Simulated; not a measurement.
# Sb2Te3O2: results and run times by method

The system is a crystal of composition Sb2Te3O2. A run at the r²SCAN level (7 atoms, 8×8×4 k mesh) finished in 2.1 min, on 1 thread of an Intel Xeon at 2.5 GHz (Skylake/Cascade Lake). Every run below took under five minutes.

Cell: 7 atoms, space group P-4m2, edges of 3.818, 3.818 and 11.399 Å, angles of 90°, 23.74 Å³ per atom. Single points with forces and stress, computed with an electronic-structure code. Settings: no spin polarisation. Hardware for each run: 1 thread of an Intel Xeon at 2.5 GHz (Skylake/Cascade Lake).
- PBE (plane waves to 420 eV with PAW; 6×6×2 mesh): 24 s; no gap, pressure 0.1 GPa, largest force 0.014 eV/Å
- r²SCAN (plane waves to 500 eV with PAW; 8×8×4 mesh): 2.1 min; no gap, pressure −1.9 GPa, largest force 0.332 eV/Å

No ratio is drawn from the two times, since the runs differ in settings.

The r²SCAN run was launched with `dft run input.yaml --threads 1 --pin off --max-ram 2560MiB --backend cpu --events-out ev --progress --plain --runs-dir out`.

Times are wall-clock times, each measured once on a shared host, where other jobs can slow it. The times of the program are those of a development build of December 2026. Results belong to these settings; their convergence is not shown here.
